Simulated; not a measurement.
# Timings for RuAl4: PBE, PBE0 and more

RuAl4 has 5 atoms, and is taken here with a charge of −1 and with spin multiplicity 2. A run at the PBE0-D4/def2-TZVPD level (212 basis functions) took 29 s, on 4 threads of an Arm Neoverse V1. Every run below took under a minute.

Neighbour distances: Ru–Al 2.28 to 2.39 Å, Al–Al 2.96 Å. Single points, computed with an electronic-structure code. Settings: def2-TZVPD (212 functions); unrestricted; no search from other starts; core potential. Hardware for each run: 4 threads of an Arm Neoverse V1.

| Method | Energy (hartree) | Wall time | Notes |
| --- | --- | --- | --- |
| PBE-D4 | −1064.28236 | 14 s | started from an earlier run |
| r²SCAN-D4 | −1064.69092 | 38 s | started from an earlier run |
| PBE0-D4 | −1064.28571 | 29 s |  |

No ratio to PBE-D4 is drawn for r²SCAN-D4 or PBE0-D4, because of different settings or a start from an earlier run. The highest filled level lies above zero in at least one run, where the extra charge is then held only by the finite basis.

The PBE0-D4 run was launched with `dft run in.yaml --threads 4 --pin off --events-out ev --progress --plain --max-ram 4787MiB`.

Each time is the wall time of a single run on a host shared with other jobs, which makes it rough. The times of the program are those of a development build of December 2026. The results hold for the settings shown, and need not be converged.
